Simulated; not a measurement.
# Timings for BCl: PBE, CCSDT(Q) and more

BCl has 2 atoms, and is taken here with a charge of −1 and with spin multiplicity 4, which need not be its ground state. A run at the CCSDT(Q)/aug-cc-pVDZ level (50 basis functions) took 31 s, on 1 thread of an Arm Neoverse V2.

Neighbour distances: B–Cl 1.89 Å. Single points, run with an electronic-structure code. Settings: unrestricted. Each one ran with 1 thread of an Arm Neoverse V2.

| Method | Basis | Energy (hartree) | Correlation energy (hartree) | Wall time | Notes |
| --- | --- | --- | --- | --- | --- |
| PBE | aug-cc-pVDZ (50 functions) | −484.69967 | – | 3.5 s |  |
| B97M-V | aug-cc-pVDZ (50 functions) | −484.81807 | – | 13 s |  |
| r²SCAN | aug-cc-pVDZ (50 functions) | −484.89068 | – | 6.5 s | also forces |
| HF | aug-cc-pVDZ (50 functions) | −484.09006 | – | 0.45 s |  |
| B3LYP | aug-cc-pVDZ (50 functions) | −484.93980 | – | 1.9 s |  |
| r²SCANh | aug-cc-pVDZ (50 functions) | −484.88853 | – | 3.7 s |  |
| ωB97M-V | aug-cc-pVDZ (50 functions) | −484.88277 | – | 3.9 s | also forces |
| B2PLYP | aug-cc-pVDZ (50 functions) | −484.74783 | – | 1.1 s | 6 frozen orbitals |
| RPA@PBE | aug-cc-pVDZ (50 functions) | −484.41196 | −0.33986 | 6.5 s | 6 frozen orbitals |
| CCSD(T) | aug-cc-pVDZ (50 functions) | −484.30712 | −0.21706 | 3.9 s | 6 frozen orbitals; also forces |
| CCSDT | STO-3G (14 functions) | −478.66105 | −0.00987 | 0.21 s | 6 frozen orbitals |
| CCSDT(Q) | aug-cc-pVDZ (50 functions) | −484.30843 | −0.21837 | 31 s | 6 frozen orbitals |

No ratio to PBE/aug-cc-pVDZ is drawn for the higher levels, because of different settings or searches for a lower state. The highest filled level lies above zero in at least one run, where the extra charge is then held only by the finite basis. CCSDT(Q)/aug-cc-pVDZ lies 1.31 millihartree below CCSD(T)/aug-cc-pVDZ.

The CCSDT(Q)/aug-cc-pVDZ run was launched with `dft run in.yaml --threads 1 --pin off --events-out ev --progress --plain --max-ram 2393MiB`.

Each time is the wall time of a single run on a host shared with other jobs, which makes it rough. The times of the program are those of a development build of December 2026. Unless noted, its times include a search for a lower state from other starts. The results hold for the settings shown, and need not be converged.
